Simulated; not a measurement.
# CH2AlFSi at 6 levels of theory: results, times and hardware

CH2AlFSi has 6 atoms, and is taken here as neutral and with spin multiplicity 1. A run at the CCSD(T)/def2-TZVPP level (174 basis functions) needed 35 s, on 2 threads of an Arm Neoverse V1. Every run below took under a minute.

Neighbour distances include: Al–Si 2.78 Å, Si–C 1.68 Å, Al–C 1.78 Å, Al–H 1.57 Å. No bond of normal length joins HF and CHAlSi, which come within 2.41 Å. Single points, run with an electronic-structure code. Settings: def2-TZVPP (174 functions). Each one ran with 2 threads of an Arm Neoverse V1.

| Method | Energy (hartree) | Correlation energy (hartree) | HOMO–LUMO gap (eV) | Wall time | Notes |
| --- | --- | --- | --- | --- | --- |
| PBE-D4 | −670.61280 | – | – | 2.1 s |  |
| r²SCAN-D4 | −670.91294 | – | – | 4.3 s |  |
| B3LYP-D4 | −671.08619 | – | – | 2.8 s |  |
| PBE0-D4 | −670.65449 | – | 5.12 | 2.8 s |  |
| ωB97M-V | −670.95985 | – | – | 9.5 s |  |
| CCSD(T) | −669.92019 | −0.64947 | – | 35 s | 12 frozen orbitals |

At the same numerical settings on the same kind of machine, r²SCAN-D4 took about 2.1 times as long as PBE-D4, ωB97M-V about 4.6 times and CCSD(T) about 17 times.

The CCSD(T) run was launched with `dft run in.yaml --threads 2 --pin off --events-out ev --progress --plain --max-ram 4352MiB`.

Each time is the wall time of a single run on a host shared with other jobs, which makes it rough. The times of the program are those of a development build of December 2026. Unless noted, its times include a search for a lower state from other starts. Results belong to these settings; their convergence is not shown here.
